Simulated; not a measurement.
# The cost of calculations on C5H5BrNP

C5H5BrNP (SMILES Cc1pccnc1Br) has 13 atoms, and is taken here as neutral and with spin multiplicity 1. A run at the CCSD(T)/def2-SVP level (159 basis functions) took 57 s, on 4 threads of an Arm Neoverse V2. Every run below took under a minute.

Neighbour distances include: C–Br 1.92 Å, C–P 1.73 to 1.75 Å, C–N 1.31 to 1.33 Å, C–C 1.39 to 1.50 Å. Single points, run with an electronic-structure code. Each run used 4 threads of an Arm Neoverse V2.
- MP2 (def2-TZVPP, 346 functions; 20 frozen orbitals): 14 s; energy −3161.34962 hartree, correlation energy −1.42409 hartree
- CCSD(T) (def2-SVP, 159 functions; 20 frozen orbitals): 57 s; energy −3160.47554 hartree, correlation energy −1.25789 hartree

No ratio is drawn from the two times, since the runs differ in settings.

Another geometry was used too. Neighbour distances include: C–Br 1.93 Å, C–P 1.73 to 1.75 Å, C–N 1.31 to 1.32 Å, C–C 1.38 to 1.50 Å. Single point, run with an electronic-structure code. Settings: def2-SVP (159 functions); no search from other starts. r²SCAN-D4 took 2.5 s on 4 threads of an Arm Neoverse V2. Result: energy −3163.01688 hartree.

The CCSD(T)/def2-SVP run was launched with `dft run input.yaml --threads 4 --pin off --max-ram 7830MiB --events-out events.jsonl --progress --plain --runs-dir runs`.

Each time is the wall time of a single run on a shared host, where other jobs can slow it. The times of the program are those of a development build of December 2026. Unless noted, its times include a search for a lower state from other starts. Results belong to these settings; their convergence is not shown here.
